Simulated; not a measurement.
Timings for C6H7N: PBE, CCSD(T) and more

C6H7N has 14 atoms, and is taken here with a charge of +1 and with spin multiplicity 2. A run at the CCSD(T)/def2-TZVPP level (315 basis functions) finished in 30 s, on one NVIDIA H100 GPU and 2 threads of an AMD EPYC 7R13 (Zen 3). Every run below took under a minute.

Neighbour distances: C–N 1.15 Å, C–C 1.34 to 1.54 Å, C–H 1.08 to 1.10 Å. Single points, computed with an electronic-structure code. Settings: unrestricted.

Method     Basis                       Energy (hartree)  Correlation energy (hartree)  Wall time  Hardware                                            Notes
PBE-D4     def2-TZVPP (315 functions)  −286.97472        –                             10 s       1 × NVIDIA H100 + 2 threads, AMD EPYC 7R13 (Zen 3)
r²SCAN-D4  def2-TZVPP (315 functions)  −287.16748        –                             8.5 s      1 × NVIDIA H100 + 2 threads, AMD EPYC 7R13 (Zen 3)
HF         3-21G (77 functions)        −283.80919        –                             3.6 s      1 thread, Arm Neoverse V2
B3LYP-D4   def2-TZVPP (315 functions)  −287.35464        –                             5.5 s      1 × NVIDIA H100 + 2 threads, AMD EPYC 7R13 (Zen 3)
PBE0-D4    def2-TZVPP (315 functions)  −286.99335        –                             4.4 s      1 × NVIDIA H100 + 2 threads, AMD EPYC 7R13 (Zen 3)
ωB97M-V    def2-TZVPP (315 functions)  −287.21068        –                             7.0 s      1 × NVIDIA H100 + 2 threads, AMD EPYC 7R13 (Zen 3)
B2PLYP     def2-TZVPP (315 functions)  −287.07641        –                             6.0 s      1 × NVIDIA H100 + 2 threads, AMD EPYC 7R13 (Zen 3)  7 frozen orbitals
MP2        def2-QZVPP (609 functions)  −286.66748        −1.14854                      7.5 s      1 × NVIDIA H100 + 2 threads, AMD EPYC 7R13 (Zen 3)  7 frozen orbitals
CCSD(T)    def2-TZVPP (315 functions)  −286.70058        −1.19357                      30 s       1 × NVIDIA H100 + 2 threads, AMD EPYC 7R13 (Zen 3)  7 frozen orbitals

No ratio to PBE-D4/def2-TZVPP is drawn for the higher levels, because of different settings or searches for a lower state. ⟨S²⟩ of the unrestricted determinant reaches 0.93, against 0.75 for a pure spin state.

The CCSD(T)/def2-TZVPP run was launched with:
    dft run in.yaml --threads 2 --pin off --events-out ev --progress --plain --max-ram 22528MiB --backend cuda --devices 0, --max-vram 18GiB

Times are wall-clock times, each measured once on a shared host, where other jobs can slow it. Other jobs may have used the GPU too. The times of the program are those of a development build of December 2026. Unless noted, its times include a search for a lower state from other starts. Results belong to these settings; their convergence is not shown here.
